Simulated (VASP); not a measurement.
# Timings for CuF: PBE and r²SCAN

The system is a periodic cell of composition CuF. A run at the r²SCAN level (24 atoms, 4×2×2 k mesh) took 32 min in VASP, with 1 MPI rank on an Intel Xeon (Emerald Rapids).

Cell: 24 atoms, edges of 5.581, 8.371 and 6.722 Å, angles of 90°, 90° and 120°, 11.33 Å³ per atom. Single point with forces and stress, run with VASP 6.6.1. Settings: plane waves to 580 eV with PAW (Cu, F); a 4×2×2 k mesh; no spin polarisation. r²SCAN took 32 min with 1 MPI rank on an Intel Xeon (Emerald Rapids). Result: gap 0.37 eV, pressure 0.4 GPa, largest force 0.462 eV/Å.

The time of r²SCAN includes a first step with PBE, which took 11 min.

Another cell: 24 atoms, space group P1, edges of 5.584, 8.375 and 6.726 Å, angles of 90°, 90° and 120°, 11.35 Å³ per atom. Single point with forces and stress, run with VASP 6.6.1. Settings: plane waves to 520 eV with PAW (Cu, F); a 4×2×2 k mesh; no spin polarisation. PBE took 12 min with 1 MPI rank on an Intel Xeon (Emerald Rapids). Result: gap 0.13 eV, pressure 7.5 GPa, largest force 1.615 eV/Å.

The forces show that the atoms are well away from equilibrium.

Each step of the r²SCAN run was launched with `mpirun -np 1 vasp_std > vasp.out`.

Each time is the wall time of a single run on a shared host, where other jobs can slow it. Gaps are read on the k mesh, which can miss the band edges. Results belong to these settings; their convergence is not shown here.
